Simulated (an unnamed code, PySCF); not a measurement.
C4H6BCl2N at 4 levels of theory: results, times and hardware

C4H6BCl2N (SMILES CC(C#N)CB(Cl)Cl) has 14 atoms, and is taken here as neutral and with spin multiplicity 1. A run at the CCSD(T)/def2-SVP level (150 basis functions) took 34 s in the unnamed code, on 4 threads of an Arm Neoverse V1.

Neighbour distances include: B–Cl 1.75 Å, C–N 1.16 Å, C–C 1.47 to 1.53 Å, B–C 1.57 Å. Single points, computed with the unnamed code. Each run used 4 threads of an Arm Neoverse V1.

Method   Basis                       Energy (hartree)  Correlation energy (hartree)  Wall time  Notes
MP2      def2-TZVPP (354 functions)  −1154.62259       −1.32419                      11 s       16 frozen orbitals
CCSD(T)  def2-SVP (150 functions)    −1153.88012       −1.15229                      34 s       16 frozen orbitals

No ratio is drawn from the two times, since the runs differ in settings.

Another geometry was used too. Neighbour distances include: B–Cl 1.72 Å, C–N 1.14 Å, C–C 1.45 to 1.54 Å, B–C 1.59 Å. NMR calculation with field gradients, run with PySCF 2.14.0 (with in-house routines). Settings: pcSseg-1 (180 functions); density fitting; PBE0. Result: mean C shielding 133.3 ppm, mean H shielding 30.01 ppm, HOMO–LUMO gap 7.67 eV.

Neighbour distances include: B–Cl 1.72 Å, C–N 1.14 Å, C–C 1.45 to 1.54 Å, B–C 1.59 Å. Single point, computed with the unnamed code. Settings: def2-SVP (150 functions); no search from other starts. r²SCAN-D4 took 2.3 s on 4 threads of an Arm Neoverse V1. Result: energy −1155.45814 hartree.

The CCSD(T)/def2-SVP run was launched with:
    dft run input.yaml --threads 4 --pin off --max-ram 7830MiB --events-out events.jsonl --progress --plain --runs-dir runs

Each time is the wall time of a single run on a host shared with other jobs, which makes it rough. The unnamed code was a development build of December 2026, and later builds may differ in speed. Unless noted, its times include a search for a lower state from other starts. The results hold for the settings shown, and need not be converged.
